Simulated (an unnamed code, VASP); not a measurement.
# The cost of calculations on Tl4BrCl3

The system is a crystal of composition Tl4BrCl3. A relaxation of cell and atoms at the r²SCAN+rVV10 level (8 atoms, 6×6×2 k mesh) finished in 4.9 min in the unnamed code, on 4 threads of an Intel Xeon Platinum 8259CL (Cascade Lake).

Starting cell: 8 atoms, space group Pm, edges of 4.253, 4.706 and 11.961 Å, angles of 90°, 89.2° and 90°, 29.92 Å³ per atom. Relaxation of cell and atoms, computed with the unnamed code. Settings: plane waves to 500 eV with PAW; a 6×6×2 k mesh; no spin polarisation. r²SCAN+rVV10 took 4.9 min on 4 threads of an Intel Xeon Platinum 8259CL (Cascade Lake). Result: relaxed volume 30.23 Å³/atom, gap 2.47 eV.

The cell is the same as at the start above. Single point with forces, stress and fields on a grid, run with VASP 6.6.1. Settings: plane waves to 500 eV with PAW (Br, Cl, Tl_d); a 4×6×2 k mesh; no spin polarisation; PBEsol. Result: gap 2.10 eV, pressure −0.1 GPa, largest force 0.009 eV/Å.

The r²SCAN+rVV10 run was launched with `dft run input.yaml --threads 4 --pin off --max-ram 4608MiB --backend cpu --events-out ev --progress --plain --runs-dir out`.

Times are wall-clock times, each measured once on a host shared with other jobs, which makes it rough. The unnamed code was a development build of December 2026, and later builds may differ in speed. Gaps are read on the k mesh, which can miss the band edges. Results belong to these settings; their convergence is not shown here.
